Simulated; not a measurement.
# How long does r²SCAN take for Pt4Ag?

The system is a crystal of composition Pt4Ag. A run at the r²SCAN level (5 atoms, 15×15×14 k mesh) took 3.5 min, on 2 threads of an Arm Neoverse V2. Every run below took under five minutes.

Cell: 5 atoms, space group R-3m, edges of 2.770, 2.770 and 11.858 Å, angles of 83.3°, 83.3° and 60°, 15.62 Å³ per atom. Single points with forces, stress, Bader charges and fields on a grid, run with an electronic-structure code. Settings: plane waves to 500 eV with PAW; a 15×15×14 k mesh; no spin polarisation. Each run used 2 threads of an Arm Neoverse V2.
- PBE: 2.3 min; no gap, pressure 4.7 GPa, largest force 0.034 eV/Å
- r²SCAN: 3.5 min; no gap, pressure −0.6 GPa, largest force 0.012 eV/Å

No ratio is drawn from the two times, since the runs differ in settings.

The r²SCAN run was launched with `dft run input.yaml --threads 2 --pin off --max-ram 4096MiB --backend cpu --events-out ev --progress --plain --runs-dir out`.

Each time is the wall time of a single run on a host shared with other jobs, which makes it rough. The times of the program are those of a development build of December 2026. The results hold for the settings shown, and need not be converged.
